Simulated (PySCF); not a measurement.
# Timings for C3H6BGa: PBE, B3LYP and more

C3H6BGa (SMILES B[CH2][GaH][C]#C) has 11 atoms, and is taken here as neutral and with spin multiplicity 1. An NMR calculation at the B3LYP/pcSseg-2 level (291 basis functions) finished in 43 s in PySCF, on 1 thread of an Arm Neoverse V1. Every run below took under a minute.

Neighbour distances include: Ga–C 1.92 to 2.00 Å, C–C 1.22 Å, B–C 1.52 Å, Ga–H 1.56 Å. NMR calculations, computed with PySCF 2.14.0 (with in-house routines). Settings: pcSseg-2 (291 functions); density fitting.

| Method | Mean C shielding (ppm) | Mean H shielding (ppm) | HOMO–LUMO gap (eV) | Wall time | Hardware |
| --- | --- | --- | --- | --- | --- |
| B97-D | 89.4 | 26.33 | 3.75 | 54 s | 1 thread, Arm Neoverse V1 |
| PBE | 84.2 | 25.86 | 3.69 | 54 s | 1 thread, Arm Neoverse V1 |
| B3LYP | 86.1 | 26.37 | 5.18 | 43 s | 1 thread, Arm Neoverse V1 |
| PBE0 | 91.2 | 26.17 | 5.65 | 48 s | 1 thread, Intel Xeon Platinum 8259CL (Cascade Lake) |

On like hardware and at like settings, B3LYP took about 0.79 times as long as PBE. A ratio under one can come from fewer iterations or a quieter host. No ratio to PBE is drawn for PBE0, since the runs differ in hardware.

Each time is the wall time of a single run on a host shared with other jobs, which makes it rough. Results belong to these settings; their convergence is not shown here.
